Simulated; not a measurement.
# GaAlP2 at 2 levels of theory: results, times and hardware

The system is a periodic cell of composition GaAlP2. A run at the r²SCAN level (64 atoms, 1×1×1 shifted k mesh) needed 6.0 s, on one NVIDIA GB300 GPU and 8 threads of an Arm Neoverse V2. Every run below took under ten seconds.

Cell: 64 atoms, space group P1, edges of 10.912 Å, angles of 90°, 20.30 Å³ per atom. Single point with forces, populations and analysis of states, run with an electronic-structure code. Settings: plane waves to 500 eV with PAW; a 1×1×1 shifted k mesh; no spin polarisation; symmetry off. r²SCAN took 6.0 s on one NVIDIA GB300 GPU and 8 threads of an Arm Neoverse V2. Result: gap 2.41 eV, largest force 0.044 eV/Å.

Starting cell: 64 atoms, space group P1, edges of 10.908 Å, angles of 90°, 20.28 Å³ per atom. Relaxation of the atoms and part of the cell, computed with an electronic-structure code. Further output: populations. Settings: plane waves to 420 eV with PAW; a 1×1×1 shifted k mesh; no spin polarisation; symmetry off. PBEsol took 6.0 s on one NVIDIA GB300 GPU and 8 threads of an Arm Neoverse V2. Result: relaxed volume 20.30 Å³/atom, gap 1.97 eV.

The r²SCAN run was launched with `dft run in.yaml --threads 8 --pin off --max-ram 118750MiB --runs-dir r --events-out ev --progress --plain --backend cuda --devices 0,`.

Each time is the wall time of a single run on a host shared with other jobs, which makes it rough. Other jobs may have used the GPU too. The program was a development build of December 2026, and later builds may differ in speed. Gaps are read on the k mesh, which can miss the band edges. The results hold for the settings shown, and need not be converged.
